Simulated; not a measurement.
# What PBE and r²SCAN cost for FeAl3

The system is a crystal of composition FeAl3. A run at the r²SCAN level (16 atoms, 6×6×6 k mesh) took 48 s, on 1 thread of an Intel Xeon Gold 6455B (Sapphire Rapids).

Cell: 16 atoms, space group P4_2/mnm, edges of 6.278, 6.278 and 6.348 Å, angles of 90°, 15.64 Å³ per atom. Single points with forces and stress, run with an electronic-structure code. Settings: no spin polarisation. Each one ran with 1 thread of an Intel Xeon Gold 6455B (Sapphire Rapids).
- PBE (plane waves to 420 eV with PAW; 4×4×4 mesh): 9.7 s; gap 0.21 eV, pressure 0.0 GPa, largest force 0.017 eV/Å
- r²SCAN (plane waves to 500 eV with PAW; 6×6×6 mesh): 48 s; gap 0.34 eV, pressure −2.9 GPa, largest force 0.068 eV/Å

No cost ratio is given, since the runs differ in settings.

The r²SCAN run was launched with `dft run input.yaml --threads 1 --pin off --max-ram 2560MiB --backend cpu --events-out ev --progress --plain --runs-dir out`.

Times are wall-clock times, each measured once on a host shared with other jobs, which makes it rough. The times of the program are those of a development build of December 2026. Gaps are read on the k mesh, which can miss the band edges. Results belong to these settings; their convergence is not shown here.
